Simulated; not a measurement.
# What r²SCAN and PBE0 cost for C2H5Sn

C2H5Sn (SMILES [CH2]1[CH2][SnH-]1) has 8 atoms, and is taken here with a charge of −1 and with spin multiplicity 3, which need not be its ground state. A run at the PBE0/def2-TZVPD level (175 basis functions) needed 14 s, on 2 threads of an Arm Neoverse V2. Every run below took under a minute.

Neighbour distances: Sn–C 2.28 Å, C–C 1.49 Å, Sn–H 1.81 Å, C–H 1.09 to 1.10 Å. Single point, run with an electronic-structure code. Settings: def2-TZVPD (175 functions); unrestricted; core potential. PBE0 took 14 s on 2 threads of an Arm Neoverse V2. Result: energy −293.35547 hartree.

Another geometry was used too. Neighbour distances: Sn–C 2.22 to 2.23 Å, C–C 1.50 Å, Sn–H 1.83 Å, C–H 1.08 to 1.09 Å. Single point, computed with an electronic-structure code. Settings: def2-SVPD (112 functions); unrestricted; no search from other starts; core potential. r²SCAN-D4 took 4.2 s on 2 threads of an Arm Neoverse V2. Result: energy −293.36259 hartree.

The PBE0/def2-TZVPD run was launched with `dft run input.yaml --threads 2 --pin off --max-ram 4350MiB --events-out events.jsonl --progress --plain --runs-dir runs`.

Each time is the wall time of a single run on a host shared with other jobs, which makes it rough. The times of the program are those of a development build of December 2026. Unless noted, its times include a search for a lower state from other starts. The results hold for the settings shown, and need not be converged.
